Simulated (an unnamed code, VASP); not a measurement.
Mg3SnSe4: PBEsol and r²SCAN

The system is a crystal of composition Mg3SnSe4. A relaxation of cell and atoms at the r²SCAN+rVV10 level (8 atoms, 6×6×6 k mesh) finished in 2.0 h in VASP, with 1 MPI rank on an Intel Xeon.

Starting cell: 8 atoms, space group I-42m, edges of 7.466 Å, angles of 131.4°, 131.4° and 71.2°, 28.68 Å³ per atom. Relaxation of cell and atoms, run with VASP 6.6.1. Settings: plane waves to 660 eV with PAW (Mg, Se, Sn_d); a 6×6×6 k mesh; no spin polarisation. r²SCAN+rVV10 took 2.0 h with 1 MPI rank on an Intel Xeon. Result: relaxed volume 28.59 Å³/atom, gap 1.23 eV.

The time of r²SCAN+rVV10 includes a first relaxation with PBE, which took 19 min.

Starting cell: 8 atoms, space group I-42m, edges of 7.105 Å, angles of 130.8°, 130.8° and 72.1°, 25.09 Å³ per atom. Relaxation of cell and atoms, run with the unnamed code. Settings: plane waves to 420 eV with PAW; a 6×6×6 k mesh; no spin polarisation; PBEsol. Result: relaxed volume 28.68 Å³/atom, gap 1.01 eV.

Each step of the r²SCAN+rVV10 run was launched with:
    mpirun -np 1 vasp_std > vasp.out

Times are wall-clock times, each measured once on a host shared with other jobs, which makes it rough. Gaps are read on the k mesh, which can miss the band edges. Results belong to these settings; their convergence is not shown here.
